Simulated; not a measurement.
# How long does HSE06 take for B32P31?

The system is a supercell of composition B32P31 with a charge of +1 per cell. A run at the HSE06 level (63 atoms, 1×1×1 shifted k mesh) finished in 96 s, on 7 threads of an Arm Neoverse V2.

Cell: 63 atoms, edges of 9.040 Å, angles of 90°, 11.73 Å³ per atom. Single point with forces, populations and analysis of states, run with an electronic-structure code. Settings: plane waves to 420 eV with PAW; a 1×1×1 shifted k mesh; no spin polarisation; symmetry off. HSE06 took 96 s on 7 threads of an Arm Neoverse V2. Result: largest force 0.076 eV/Å.

At one k point in this cell, the results of HSE06 may be off.

Starting cell: 63 atoms, edges of 9.040 Å, angles of 90°, 11.73 Å³ per atom. Its atoms' positions may differ from those above. Relaxation of the atoms, computed with an electronic-structure code. Further output: populations. Settings: plane waves to 420 eV with PAW; a 1×1×1 shifted k mesh; no spin polarisation; symmetry off. PBEsol took 21 s on 7 threads of an Arm Neoverse V2. Result: gap 1.27 eV.

The HSE06 run was launched with `dft run in.yaml --threads 7 --pin off --max-ram 13300MiB --runs-dir r --events-out ev --progress --plain`.

Each time is the wall time of a single run on a shared host, where other jobs can slow it. The times of the program are those of a development build of December 2026. Gaps lie between the cell's highest filled and lowest empty level on the k mesh. Results belong to these settings; their convergence is not shown here.
